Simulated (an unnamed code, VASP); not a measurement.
# CaGa31O48 at 3 levels of theory: results, times and hardware

The system is a supercell of composition CaGa31O48 with a charge of −1 per cell. A run at the HSE06 level (80 atoms, 1×1×1 k mesh) needed 46 s in the unnamed code, on 8 threads of an AMD EPYC 9R45 (Zen 5), building on an earlier run.

Cell: 80 atoms, edges of 10.798 Å, angles of 55.9°, 10.06 Å³ per atom. Single points with forces, run with the unnamed code. Settings: a 1×1×1 k mesh; no spin polarisation. Each run used 8 threads of an AMD EPYC 9R45 (Zen 5).
- PBE (plane waves to 420 eV with PAW (an earlier set); started from an earlier run): 1.5 s; gap 2.47 eV, largest force 0.005 eV/Å
- r²SCAN (plane waves to 500 eV with PAW (an earlier set)): 6.0 s; gap 3.14 eV, largest force 0.276 eV/Å
- HSE06 (plane waves to 420 eV with PAW (an earlier set); started from an earlier run; also populations and analysis of states): 46 s; gap 4.27 eV, largest force 0.290 eV/Å

No ratio to PBE is drawn for r²SCAN or HSE06, since the runs differ in settings. From PBE to HSE06 the gap goes from 2.47 to 4.27 eV.

The cell is the same as above. Single point with forces and stress, computed with VASP 6.6.1. Settings: plane waves to 580 eV with PAW (Ca_sv, Ga_d, O); a 1×1×1 k mesh; no spin polarisation. r²SCAN result: largest force 0.278 eV/Å.

The HSE06 run was launched with `dft run input.yaml --threads 8 --pin off --max-ram 19783MiB --backend cpu --events-out ev --progress --plain --runs-dir out`.

Times are wall-clock times, each measured once on a host shared with other jobs, which makes it rough. The times of the unnamed code are those of a development build of December 2026. Gaps lie between the cell's highest filled and lowest empty level on the k mesh. The 1×1×1 mesh is coarse, and a denser one would cost more. The results hold for the settings shown, and need not be converged.
